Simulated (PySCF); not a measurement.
# ZnH3F3: results and run times by method

ZnH3F3 has 7 atoms, and is taken here with a charge of +2 and with spin multiplicity 1. An NMR calculation at the PBE0/pcSseg-2 level (223 basis functions) needed 14 s in PySCF, on 1 thread of an AMD EPYC 9R45 (Zen 5). Every run below took under a minute.

Neighbour distances: Zn–F 1.72 to 1.93 Å, F–H 0.94 to 0.97 Å. No bond of normal length joins ZnHF2 and H2F, which come within 45.07 Å. TDDFT calculation with polarisability, computed with PySCF 2.14.0 (with in-house routines). Settings: def2-SVPD (127 functions); density fitting. CAM-B3LYP (6 singlets and 2 triplets) took 5.4 s on 1 thread of an AMD EPYC 9R45 (Zen 5). Result: lowest singlet excitation 5.29 eV, HOMO–LUMO gap 9.37 eV.

The geometry is the same as above. NMR calculation with field gradients, run with PySCF 2.14.0 (with in-house routines). Settings: pcSseg-2 (223 functions); density fitting. PBE0 took 14 s on 1 thread of an AMD EPYC 9R45 (Zen 5). Result: mean H shielding 21.14 ppm, HOMO–LUMO gap 6.92 eV.

Each time is the wall time of a single run on a shared host, where other jobs can slow it. Results belong to these settings; their convergence is not shown here.
